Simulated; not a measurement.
# The cost of calculations on GaGeNH4O

GaGeNH4O has 8 atoms, and is taken here as neutral and with spin multiplicity 1. A run at the r²SCAN-D4/def2-SVP level (112 basis functions) finished in 2.4 s, on 2 threads of an Intel Xeon Platinum 8259CL (Cascade Lake). Every run below took under ten seconds.

Neighbour distances include: Ga–O 2.22 Å, Ge–N 1.78 Å, Ga–N 2.09 Å, O–H 0.96 to 1.00 Å. No bond of normal length joins GaGeNH3O and H, which come within 1.57 Å. Single points, run with an electronic-structure code. Each one ran with 2 threads of an Intel Xeon Platinum 8259CL (Cascade Lake).
- r²SCAN-D4 (def2-SVP, 112 functions; no search from other starts): 2.4 s; energy −4133.55458 hartree, HOMO–LUMO gap 2.89 eV
- HF (STO-3G, 50 functions): 2.1 s; energy −4082.41728 hartree

No ratio is drawn from the two times, since the runs differ in settings.

The r²SCAN-D4/def2-SVP run was launched with `dft run input.yaml --threads 2 --pin off --max-ram 4350MiB --events-out events.jsonl --progress --plain --runs-dir runs`.

Times are wall-clock times, each measured once on a host shared with other jobs, which makes it rough. The times of the program are those of a development build of December 2026. Unless noted, its times include a search for a lower state from other starts. The results hold for the settings shown, and need not be converged.
